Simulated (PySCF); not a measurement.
The cost of calculations on C6H14P2

C6H14P2 (SMILES CCP1CCPCC1) has 22 atoms, and is taken here as neutral and with spin multiplicity 1. An NMR calculation at the PBE0/pcSseg-1 level (220 basis functions) finished in 31 s in PySCF, on 1 thread of an Intel Xeon 6975P-C (Granite Rapids). Every run below took under a minute.

Neighbour distances: C–P 1.86 to 1.87 Å, C–C 1.52 to 1.53 Å, P–H 1.43 Å, C–H 1.10 to 1.11 Å. NMR calculations, computed with PySCF 2.14.0 (with in-house routines). Settings: pcSseg-1 (220 functions); density fitting. Each one ran with 1 thread of an Intel Xeon 6975P-C (Granite Rapids).

Method   Mean C shielding (ppm)  Mean H shielding (ppm)  HOMO–LUMO gap (eV)  Wall time  Notes
PBE0     162.3                   29.60                   7.31                31 s       continuum solvent, chloroform
ωB97X-D  163.0                   29.86                   10.80               38 s

No ratio is drawn from the two times, since the runs differ in settings.

Times are wall-clock times, each measured once on a host shared with other jobs, which makes it rough. Results belong to these settings; their convergence is not shown here.
